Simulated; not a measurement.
# How long does CCSD(T) take for C4H10AlNS?

C4H10AlNS (SMILES CSCCC#[N+][AlH3-]) has 17 atoms, and is taken here as neutral and with spin multiplicity 1. A run at the CCSD(T)/def2-SVP level (156 basis functions) finished in 34 s, on 4 threads of an Arm Neoverse V2.

Neighbour distances include: C–S 1.83 Å, Al–N 2.04 Å, C–N 1.15 Å, C–C 1.46 to 1.54 Å. Single points, run with an electronic-structure code. Hardware for each run: 4 threads of an Arm Neoverse V2.
- MP2 (def2-TZVPP, 379 functions; 15 frozen orbitals): 11 s; energy −852.41331 hartree, correlation energy −1.13433 hartree
- CCSD(T) (def2-SVP, 156 functions; 15 frozen orbitals): 34 s; energy −851.84835 hartree, correlation energy −1.03136 hartree

No ratio is drawn from the two times, since the runs differ in settings.

Another geometry was used too. Neighbour distances include: C–S 1.82 Å, Al–N 1.99 Å, C–N 1.15 Å, C–C 1.42 to 1.54 Å. Single point, computed with an electronic-structure code. Settings: def2-SVP (156 functions); no search from other starts. r²SCAN-D4 took 2.4 s on 4 threads of an Arm Neoverse V2. Result: energy −853.23851 hartree.

The CCSD(T)/def2-SVP run was launched with `dft run input.yaml --threads 4 --pin off --max-ram 7830MiB --events-out events.jsonl --progress --plain --runs-dir runs`.

Times are wall-clock times, each measured once on a shared host, where other jobs can slow it. The program was a development build of December 2026, and later builds may differ in speed. Unless noted, its times include a search for a lower state from other starts. Results belong to these settings; their convergence is not shown here.
